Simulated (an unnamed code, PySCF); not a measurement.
# What r²SCAN cost for C4H11NSSi

C4H11NSSi (SMILES C=CCN(C)[SiH2]S) has 18 atoms, and is taken here as neutral and with spin multiplicity 1. An NMR calculation at the PBE0/pcSseg-1 level (188 basis functions) finished in PySCF.

Neighbour distances include: Si–S 2.15 Å, Si–N 1.71 Å, C–N 1.45 Å, C–C 1.32 to 1.50 Å. Single points, run with the unnamed code. Each run used 4 threads of an Arm Neoverse V2.
- r²SCAN-D4 (def2-SVP, 161 functions; no search from other starts): 2.2 s; energy −900.93454 hartree
- HF (STO-3G, 54 functions): 0.22 s; energy −888.53505 hartree

No cost ratio is given, since the runs differ in settings.

Another geometry was used too. Neighbour distances include: Si–S 2.15 Å, Si–N 1.71 Å, C–N 1.44 to 1.46 Å, C–C 1.32 to 1.50 Å. NMR calculation with field gradients, computed with PySCF 2.14.0 (with in-house routines). Settings: pcSseg-1 (188 functions); density fitting; PBE0. Result: mean C shielding 97.4 ppm, mean H shielding 27.74 ppm, HOMO–LUMO gap 6.53 eV.

The r²SCAN-D4/def2-SVP run was launched with `dft run input.yaml --threads 4 --pin off --max-ram 7830MiB --events-out events.jsonl --progress --plain --runs-dir runs`.

Each time is the wall time of a single run on a shared host, where other jobs can slow it. The times of the unnamed code are those of a development build of December 2026. Unless noted, its times include a search for a lower state from other starts. Results belong to these settings; their convergence is not shown here.
